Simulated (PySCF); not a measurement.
# The cost of calculations on C7H9N

C7H9N (SMILES C=CC(C)=CCC#N) has 17 atoms, and is taken here as neutral and with spin multiplicity 1. An NMR calculation at the PBE0/pcSseg-1 level (181 basis functions) needed 24 s in PySCF, on 1 thread of an Arm Neoverse V1. Every run below took under a minute.

Neighbour distances: C–N 1.14 Å, C–C 1.33 to 1.51 Å, C–H 1.08 to 1.10 Å. NMR calculations, run with PySCF 2.14.0 (with in-house routines). Settings: density fitting. Hardware for each run: 1 thread of an Arm Neoverse V1.

| Method | Basis | Mean C shielding (ppm) | Mean H shielding (ppm) | HOMO–LUMO gap (eV) | Wall time | Notes |
| --- | --- | --- | --- | --- | --- | --- |
| KT2 | pcSseg-0 (90 functions) | 97.3 | 29.18 | 4.07 | 20 s | also fields on a grid |
| PBE0 | pcSseg-1 (181 functions) | 87.0 | 27.76 | 5.85 | 24 s | also field gradients |
| WP04 | pcSseg-1 (181 functions) | 75.9 | 28.23 | 4.89 | 28 s | also field gradients and a triplet excitation |

No ratio to KT2/pcSseg-0 is drawn for PBE0/pcSseg-1 or WP04/pcSseg-1, since the runs differ in settings.

Times are wall-clock times, each measured once on a shared host, where other jobs can slow it. Results belong to these settings; their convergence is not shown here.
